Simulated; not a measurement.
# Al36CN35: results and run times by method

The system is a supercell of composition Al36CN35 with a charge of +1 per cell. A run at the HSE06 level (72 atoms, 1×1×1 shifted k mesh) took 2.2 min, on 8 threads of an Intel Xeon Platinum 8488C (Sapphire Rapids), building on an earlier run. Every run below took under five minutes.

Cell: 72 atoms, edges of 9.389, 9.389 and 10.035 Å, angles of 90°, 90° and 120°, 10.64 Å³ per atom. Single points with forces, computed with an electronic-structure code. Settings: spin-polarised; total moment held. Hardware for each run: 8 threads of an Intel Xeon Platinum 8488C (Sapphire Rapids).

| Method | Basis | k mesh | Gap (eV) | Largest force (eV/Å) | Net moment (μB) | Wall time | Notes |
| --- | --- | --- | --- | --- | --- | --- | --- |
| PBE | PAW (an earlier set), 420 eV | 2×2×2 shifted | 0.18 | 0.077 | 2.00 | 36 s | started from an earlier run; also populations, field gradients and analysis of states |
| r²SCAN | PAW (an earlier set), 500 eV | 1×1×1 shifted | 0.82 | 0.357 | 2.00 | 18 s |  |
| HSE06 | PAW (an earlier set), 420 eV | 1×1×1 shifted | 1.59 | 0.733 | 2.00 | 2.2 min | started from an earlier run; also populations, field gradients and analysis of states |

No ratio to PBE is drawn for r²SCAN or HSE06, since the runs differ in settings.

The HSE06 run was launched with `dft run input.yaml --threads 8 --pin off --max-ram 19783MiB --backend cpu --events-out ev --progress --plain --runs-dir out`.

Times are wall-clock times, each measured once on a shared host, where other jobs can slow it. The program was a development build of December 2026, and later builds may differ in speed. With spin, its times can include a search for a lower state. Gaps lie between the cell's highest filled and lowest empty level on the k mesh. The 1×1×1 mesh is coarse, and a denser one would cost more. The results hold for the settings shown, and need not be converged.
